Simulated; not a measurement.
# C10H16: results and run times by method

C10H16 has 26 atoms, and is taken here with a charge of +1 and with spin multiplicity 2. A run at the B3LYP-D4/def2-TZVP level (406 basis functions) needed 10 s, on one NVIDIA H100 GPU and 2 threads of an AMD EPYC 7R13 (Zen 3), building on an earlier run. Every run below took under a minute.

Neighbour distances: C–C 1.54 Å, C–H 1.11 Å. Single points, run with an electronic-structure code. Settings: def2-TZVP (406 functions); unrestricted; no search from other starts; density fitting. Each one ran with one NVIDIA H100 GPU and 2 threads of an AMD EPYC 7R13 (Zen 3).

| Method | Energy (hartree) | Wall time | Notes |
| --- | --- | --- | --- |
| PBE-D4 | −390.01341 | 13 s | started from an earlier run |
| B3LYP-D4 | −390.55729 | 10 s | started from an earlier run |
| PBE0-D4 | −390.06451 | 17 s |  |

No ratio to PBE-D4 is drawn for B3LYP-D4 or PBE0-D4, because of different settings or a start from an earlier run. A busy host probably lengthened the run of PBE-D4.

The B3LYP-D4 run was launched with `dft run in.yaml --threads 2 --pin off --events-out ev --progress --plain --max-ram 32768MiB --backend cuda --devices 0, --max-vram 18GiB`.

Times are wall-clock times, each measured once on a shared host, where other jobs can slow it. Other jobs may have used the GPU too. The program was a development build of December 2026, and later builds may differ in speed. Results belong to these settings; their convergence is not shown here.
